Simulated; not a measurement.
C5H2ClF: results and run times by method

C5H2ClF (SMILES C#CC1=C(Cl)C1F) has 9 atoms, and is taken here as neutral and with spin multiplicity 1. A run at the CCSD(T)/def2-SVP level (112 basis functions) took 28 s, on 2 threads of an Arm Neoverse N1.

Neighbour distances: C–Cl 1.70 Å, C–F 1.38 Å, C–C 1.23 to 1.52 Å, C–H 1.08 to 1.11 Å. Single points, computed with an electronic-structure code. Each run used 2 threads of an Arm Neoverse N1.

Method   Basis                       Energy (hartree)  Correlation energy (hartree)  Wall time  Notes
MP2      def2-TZVPP (256 functions)  −750.59657        −1.20247                      15 s       11 frozen orbitals
CCSD(T)  def2-SVP (112 functions)    −749.92246        −1.02596                      28 s       11 frozen orbitals

No ratio is drawn from the two times, since the runs differ in settings.

Another geometry was used too. Neighbour distances: C–Cl 1.67 Å, C–F 1.38 Å, C–C 1.20 to 1.50 Å, C–H 1.05 to 1.08 Å. Single point, computed with an electronic-structure code. Settings: def2-SVP (112 functions); no search from other starts. r²SCAN-D4 took 3.9 s on 2 threads of an Arm Neoverse N1. Result: energy −751.06552 hartree.

The CCSD(T)/def2-SVP run was launched with:
    dft run input.yaml --threads 2 --pin off --max-ram 4350MiB --events-out events.jsonl --progress --plain --runs-dir runs

Times are wall-clock times, each measured once on a host shared with other jobs, which makes it rough. The program was a development build of December 2026, and later builds may differ in speed. Unless noted, its times include a search for a lower state from other starts. The results hold for the settings shown, and need not be converged.
